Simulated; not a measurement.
# How long does CCSD(T) take for CH4CaGeSi?

CH4CaGeSi has 8 atoms, and is taken here as neutral and with spin multiplicity 1. A run at the CCSD(T)/def2-SVP level (108 basis functions) took 14 s, on 2 threads of an Arm Neoverse V1. Every run below took under a minute.

Neighbour distances include: Ca–Ge 2.82 Å, Ge–Si 2.31 Å, Ca–Si 2.91 Å, Ca–C 2.96 Å. Single points, run with an electronic-structure code. Each one ran with 2 threads of an Arm Neoverse V1.
- PBE0 (def2-TZVPD, 206 functions; also forces): 11 s; energy −3083.97731 hartree, HOMO–LUMO gap 2.42 eV, dipole 6.82 D
- MP2 (def2-TZVPP, 213 functions; 20 frozen orbitals): 12 s; energy −3081.98318 hartree, correlation energy −0.76780 hartree
- CCSD(T) (def2-SVP, 108 functions; 20 frozen orbitals): 14 s; energy −3081.38784 hartree, correlation energy −0.66788 hartree

No ratio to PBE0/def2-TZVPD is drawn for MP2/def2-TZVPP or CCSD(T)/def2-SVP, since the runs differ in settings.

The CCSD(T)/def2-SVP run was launched with `dft run input.yaml --threads 2 --pin off --max-ram 4350MiB --events-out events.jsonl --progress --plain --runs-dir runs`.

Times are wall-clock times, each measured once on a host shared with other jobs, which makes it rough. The program was a development build of December 2026, and later builds may differ in speed. Unless noted, its times include a search for a lower state from other starts. Results belong to these settings; their convergence is not shown here.
